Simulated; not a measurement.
# What PBE and PBE0 cost for Sn2O4

Sn2O4 has 6 atoms, and is taken here as neutral and with spin multiplicity 3, which need not be its ground state. A run at the PBE0-D4/def2-TZVP level (224 basis functions) needed 10 s, on 4 threads of an Arm Neoverse V2. Every run below took under a minute.

Neighbour distances: Sn–Sn 3.28 Å, Sn–O 1.98 to 2.41 Å, O–O 1.39 to 1.51 Å. Single points, computed with an electronic-structure code. Settings: def2-TZVP (224 functions); unrestricted; no search from other starts; core potential. Each run used 4 threads of an Arm Neoverse V2.
- PBE-D4 (started from an earlier run): 4.8 s; energy −729.21351 hartree
- r²SCAN-D4 (started from an earlier run): 10 s; energy −729.50998 hartree
- PBE0-D4: 10 s; energy −729.16293 hartree

No ratio to PBE-D4 is drawn for r²SCAN-D4 or PBE0-D4, because of different settings or a start from an earlier run.

The PBE0-D4 run was launched with `dft run in.yaml --threads 4 --pin off --events-out ev --progress --plain --max-ram 8704MiB`.

Times are wall-clock times, each measured once on a shared host, where other jobs can slow it. The times of the program are those of a development build of December 2026. Results belong to these settings; their convergence is not shown here.
